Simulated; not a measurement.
# C2H9B2P: results and run times by method

C2H9B2P (SMILES CCBBP) has 14 atoms, and is taken here as neutral and with spin multiplicity 1. A run at the r²SCAN-D4/def2-SVP level (119 basis functions) finished in 1.2 s, on 2 threads of an Intel Xeon 6975P-C (Granite Rapids). Every run below took under ten seconds.

Neighbour distances include: B–P 1.88 Å, C–C 1.53 Å, B–C 1.59 Å, B–B 1.62 Å. Single points, run with an electronic-structure code. Each one ran with 2 threads of an Intel Xeon 6975P-C (Granite Rapids).
- r²SCAN-D4 (def2-SVP, 119 functions; no search from other starts): 1.2 s; energy −472.31845 hartree
- HF (STO-3G, 38 functions): 0.14 s; energy −465.69724 hartree

No ratio is drawn from the two times, since the runs differ in settings.

The r²SCAN-D4/def2-SVP run was launched with `dft run input.yaml --threads 2 --pin off --max-ram 4350MiB --events-out events.jsonl --progress --plain --runs-dir runs`.

Times are wall-clock times, each measured once on a shared host, where other jobs can slow it. The program was a development build of December 2026, and later builds may differ in speed. Unless noted, its times include a search for a lower state from other starts. The results hold for the settings shown, and need not be converged.
